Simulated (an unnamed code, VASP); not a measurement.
# What r²SCAN cost for WP2

The system is a crystal of composition WP2. A relaxation of cell and atoms at the r²SCAN level (3 atoms, 18×18×18 k mesh) needed 3.0 min in the unnamed code, on 1 thread of an Intel Xeon Platinum 8375C (Ice Lake).

Starting cell: 3 atoms, space group I4/mmm, edges of 4.528 Å, angles of 138.1°, 138.1° and 60.8°, 13.68 Å³ per atom. Relaxation of cell and atoms, computed with the unnamed code. Settings: plane waves to 500 eV with PAW; an 18×18×18 k mesh; no spin polarisation. r²SCAN took 3.0 min on 1 thread of an Intel Xeon Platinum 8375C (Ice Lake). Result: relaxed volume 13.64 Å³/atom, no gap.

Another cell: 3 atoms, space group I4/mmm, edges of 3.291, 3.291 and 4.680 Å, angles of 69.4°, 69.4° and 90°, 14.66 Å³ per atom. Single point with forces, stress, populations and fields on a grid, computed with VASP 6.6.1. Settings: plane waves to 500 eV with PAW (P, W_sv); a 6×6×6 k mesh; noncollinear spin; PBE+SOC. Result: pressure −9.4 GPa, largest force 0.013 eV/Å.

A busy host probably lengthened the run of PBE+SOC.

The r²SCAN run was launched with `dft run input.yaml --threads 1 --pin off --max-ram 2560MiB --backend cpu --events-out ev --progress --plain --runs-dir out`.

Each time is the wall time of a single run on a shared host, where other jobs can slow it. The times of the unnamed code are those of a development build of December 2026. The results hold for the settings shown, and need not be converged.
